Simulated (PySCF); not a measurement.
# What OLYP and PBE0 cost for C6H10ClFO

C6H10ClFO (SMILES FC1CCOCCC1Cl) has 19 atoms, and is taken here as neutral and with spin multiplicity 1. An NMR calculation at the PBE0/pcSseg-1 level (210 basis functions) took 34 s in PySCF, on 1 thread of an Intel Xeon Platinum 8581C (Emerald Rapids). Every run below took under a minute.

Neighbour distances include: C–Cl 1.79 Å, C–F 1.39 Å, C–O 1.41 Å, C–C 1.52 to 1.54 Å. NMR calculation, computed with PySCF 2.14.0 (with in-house routines). Settings: pcSseg-1 (210 functions); density fitting; continuum solvent, dichloromethane. PBE0 took 34 s on 1 thread of an Intel Xeon Platinum 8581C (Emerald Rapids). Result: mean C shielding 122.5 ppm, mean H shielding 28.23 ppm, HOMO–LUMO gap 7.92 eV.

Another geometry was used too. Neighbour distances include: C–Cl 1.79 Å, C–F 1.38 Å, C–O 1.41 to 1.42 Å, C–C 1.53 to 1.54 Å. Single point, computed with PySCF 2.14.0 (with in-house routines). Settings: 6-31+G* (186 functions); density fitting; continuum solvent, cyclohexane. OLYP took 13 s on 1 thread of an Intel Xeon Platinum 8581C (Emerald Rapids). Result: energy −869.76673 hartree, HOMO–LUMO gap 5.08 eV, dipole 2.09 D.

Times are wall-clock times, each measured once on a shared host, where other jobs can slow it. Results belong to these settings; their convergence is not shown here.
